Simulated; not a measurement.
# What PBE and PBE0-DH cost for CH3F3Ti

CH3F3Ti has 8 atoms, and is taken here as neutral and with spin multiplicity 3, which need not be its ground state. A run at the PBE0-DH/def2-SVPD level (147 basis functions) finished in 29 s, on 4 threads of an Arm Neoverse V2.

Neighbour distances: Ti–F 1.74 Å, Ti–C 2.04 Å, C–H 1.10 Å. Single points, computed with an electronic-structure code. Settings: unrestricted; no search from other starts. Hardware for each run: 4 threads of an Arm Neoverse V2.

| Method | Basis | Energy (hartree) | Wall time | Notes |
| --- | --- | --- | --- | --- |
| PBE-D4 | def2-TZVP (187 functions) | −1188.59161 | 6.0 s | started from an earlier run |
| r²SCAN-D4 | def2-TZVP (187 functions) | −1188.97875 | 14 s | started from an earlier run |
| PBE0-D4 | def2-TZVP (187 functions) | −1188.60982 | 11 s |  |
| PBE0-DH | def2-SVPD (147 functions) | −1188.03659 | 29 s | 9 frozen orbitals; also forces |

No ratio to PBE-D4/def2-TZVP is drawn for r²SCAN-D4/def2-TZVP, PBE0-D4/def2-TZVP or PBE0-DH/def2-SVPD, because of different settings or a start from an earlier run.

The PBE0-DH/def2-SVPD run was launched with `dft run in.yaml --threads 4 --pin off --events-out ev --progress --plain --max-ram 3916MiB`.

Times are wall-clock times, each measured once on a shared host, where other jobs can slow it. The times of the program are those of a development build of December 2026. Results belong to these settings; their convergence is not shown here.
